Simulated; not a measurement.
# C2H7KN: results and run times by method

C2H7KN (SMILES CNC.[K+]) has 11 atoms, and is taken here with a charge of +1 and with spin multiplicity 1. A run at the CCSD(T)/def2-TZVPPD level (266 basis functions) needed 3.0 min, on 4 threads of an Arm Neoverse V1. Every run below took under five minutes.

Neighbour distances: C–N 1.43 Å, N–H 1.01 Å, C–H 1.09 to 1.11 Å. No bond of normal length joins K and C2H7N, which come within 3.23 Å. Single points, run with an electronic-structure code. Each run used 4 threads of an Arm Neoverse V1.

| Method | Basis | Energy (hartree) | Correlation energy (hartree) | Wall time | Notes |
| --- | --- | --- | --- | --- | --- |
| PBE-D4 | def2-TZVPPD (266 functions) | −734.57657 | – | 3.4 s |  |
| revPBE-D4 | def2-TZVPPD (266 functions) | −734.85619 | – | 2.7 s |  |
| B97M-V | def2-TZVPPD (266 functions) | −734.81098 | – | 13 s |  |
| r²SCAN-D4 | def2-TZVPPD (266 functions) | −734.85490 | – | 5.5 s |  |
| HF | STO-3G (35 functions) | −725.62124 | – | 0.10 s |  |
| B3LYP-D4 | def2-TZVPPD (266 functions) | −735.00868 | – | 3.4 s |  |
| HSE06-D4 | def2-TZVPPD (266 functions) | −734.62815 | – | 3.3 s |  |
| ωB97M-V | def2-TZVPPD (266 functions) | −734.86954 | – | 12 s |  |
| B2PLYP | def2-TZVPPD (266 functions) | −734.70029 | – | 7.0 s | 8 frozen orbitals |
| MP2 | def2-QZVPPD (490 functions) | −734.14168 | −0.81514 | 25 s | 8 frozen orbitals |
| CCSD(T) | def2-TZVPPD (266 functions) | −734.11123 | −0.80217 | 3.0 min | 8 frozen orbitals |

With matching settings and hardware, ωB97M-V/def2-TZVPPD took about 3.6 times as long as PBE-D4/def2-TZVPPD, B2PLYP/def2-TZVPPD about 2.1 times and CCSD(T)/def2-TZVPPD about 53 times. No ratio to PBE-D4/def2-TZVPPD is drawn for MP2/def2-QZVPPD, since the runs differ in settings.

The CCSD(T)/def2-TZVPPD run was launched with `dft run in.yaml --threads 4 --pin off --events-out ev --progress --plain --max-ram 9574MiB`.

Each time is the wall time of a single run on a shared host, where other jobs can slow it. The program was a development build of December 2026, and later builds may differ in speed. Unless noted, its times include a search for a lower state from other starts. Results belong to these settings; their convergence is not shown here.
